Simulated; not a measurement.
# Mg2Sn30Te32: results and run times by method

The system is a supercell of composition Mg2Sn30Te32. A run at the HSE06 level (64 atoms, 1×1×1 shifted k mesh) needed 2.0 min, on one NVIDIA H100 GPU and 4 threads of an AMD EPYC 7R13 (Zen 3). Every run below took under five minutes.

Cell: 64 atoms, edges of 12.569 Å, angles of 90°, 31.03 Å³ per atom. Single point with forces, populations and analysis of states, computed with an electronic-structure code. Settings: plane waves to 420 eV with PAW; a 1×1×1 shifted k mesh; no spin polarisation; symmetry off. HSE06 took 2.0 min on one NVIDIA H100 GPU and 4 threads of an AMD EPYC 7R13 (Zen 3). Result: largest force 0.025 eV/Å.

At one k point in this cell, the results of HSE06 may be off.

Starting cell: 64 atoms, edges of 12.569 Å, angles of 90°, 31.03 Å³ per atom. Its atoms' positions may differ from those above. Relaxation of the atoms, computed with an electronic-structure code. Further output: populations. Settings: plane waves to 420 eV with PAW; a 1×1×1 shifted k mesh; no spin polarisation; symmetry off. PBEsol took 27 s on one NVIDIA H100 GPU and 4 threads of an AMD EPYC 7R13 (Zen 3). Result: gap 0.74 eV.

The HSE06 run was launched with `dft run in.yaml --threads 4 --pin off --max-ram 61750MiB --runs-dir r --events-out ev --progress --plain --backend cuda --devices 0, --max-vram 37GiB`.

Times are wall-clock times, each measured once on a shared host, where other jobs can slow it. Other jobs may have used the GPU too. The program was a development build of December 2026, and later builds may differ in speed. Gaps lie between the cell's highest filled and lowest empty level on the k mesh. Results belong to these settings; their convergence is not shown here.
